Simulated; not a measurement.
# What PBE and PBE0 cost for Hg3Te3

Hg3Te3 has 6 atoms, and is taken here as neutral and with spin multiplicity 3, which need not be its ground state. A run at the PBE0-D4/def2-TZVP level (279 basis functions) needed 63 s, on 4 threads of an AMD EPYC 7R43 (Zen 3). Every run below took under five minutes.

Neighbour distances: Hg–Te 2.73 Å. Single points, run with an electronic-structure code. Settings: def2-TZVP (279 functions); unrestricted; no search from other starts; core potential. Hardware for each run: 4 threads of an AMD EPYC 7R43 (Zen 3).

| Method | Energy (hartree) | Wall time | Notes |
| --- | --- | --- | --- |
| PBE-D4 | −1264.79933 | 24 s | started from an earlier run |
| r²SCAN-D4 | −1265.20997 | 2.4 min | started from an earlier run |
| PBE0-D4 | −1264.71482 | 63 s |  |

No ratio to PBE-D4 is drawn for r²SCAN-D4 or PBE0-D4, because of different settings or a start from an earlier run.

The PBE0-D4 run was launched with `dft run in.yaml --threads 4 --pin off --events-out ev --progress --plain --max-ram 4787MiB`.

Times are wall-clock times, each measured once on a host shared with other jobs, which makes it rough. The times of the program are those of a development build of December 2026. The results hold for the settings shown, and need not be converged.
